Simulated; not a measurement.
CH8AlBOSi: results and run times by method

CH8AlBOSi (SMILES [CH3][AlH][O]B[SiH3]) has 13 atoms, and is taken here as neutral and with spin multiplicity 1. A run at the CCSD(T)/def2-TZVPP level (289 basis functions) finished in 3.7 min, on 4 threads of an Arm Neoverse V1.

Neighbour distances include: Al–O 1.70 Å, Al–C 1.94 Å, B–Si 2.04 Å, B–O 1.33 Å. Single points, run with an electronic-structure code. Each one ran with 4 threads of an Arm Neoverse V1.

Method     Basis                       Energy (hartree)  Correlation energy (hartree)  HOMO–LUMO gap (eV)  Dipole (D)  Wall time  Notes
LDA        def2-TZVPP (289 functions)  −671.59748        –                             3.84                –           1.6 s
BLYP-D4    def2-TZVPP (289 functions)  −675.02856        –                             4.06                –           2.8 s
B97M-V     def2-TZVPP (289 functions)  −674.92770        –                             4.50                –           13 s
r²SCAN-D4  def2-TZVPP (289 functions)  −674.92998        –                             4.50                2.22        6.5 s      also forces
HSE06-D4   def2-TZVPP (289 functions)  −674.63885        –                             5.39                –           4.3 s
PBE0-D4    def2-TZVPP (289 functions)  −674.66051        –                             6.18                –           4.1 s
ωB97X-V    def2-TZVPP (289 functions)  −674.93750        –                             10.45               –           11 s
B2PLYP     def2-TZVPP (289 functions)  −674.71155        –                             –                   –           7.0 s      13 frozen orbitals
MP2        def2-QZVPP (551 functions)  −673.87900        −0.76758                      –                   –           30 s       13 frozen orbitals
RPA@PBE    def2-TZVPP (289 functions)  −674.29216        −1.26797                      –                   –           6.5 s      13 frozen orbitals
CCSD(T)    def2-TZVPP (289 functions)  −673.89098        −0.80293                      –                   –           3.7 min    13 frozen orbitals

At the same numerical settings on the same kind of machine, B2PLYP/def2-TZVPP took about 4.2 times as long as LDA/def2-TZVPP, RPA@PBE/def2-TZVPP about 3.9 times and CCSD(T)/def2-TZVPP about 130 times. No ratio to LDA/def2-TZVPP is drawn for r²SCAN-D4/def2-TZVPP or MP2/def2-QZVPP, since the runs differ in settings.

The CCSD(T)/def2-TZVPP run was launched with:
    dft run in.yaml --threads 4 --pin off --events-out ev --progress --plain --max-ram 10444MiB

Each time is the wall time of a single run on a shared host, where other jobs can slow it. The times of the program are those of a development build of December 2026. Unless noted, its times include a search for a lower state from other starts. Results belong to these settings; their convergence is not shown here.
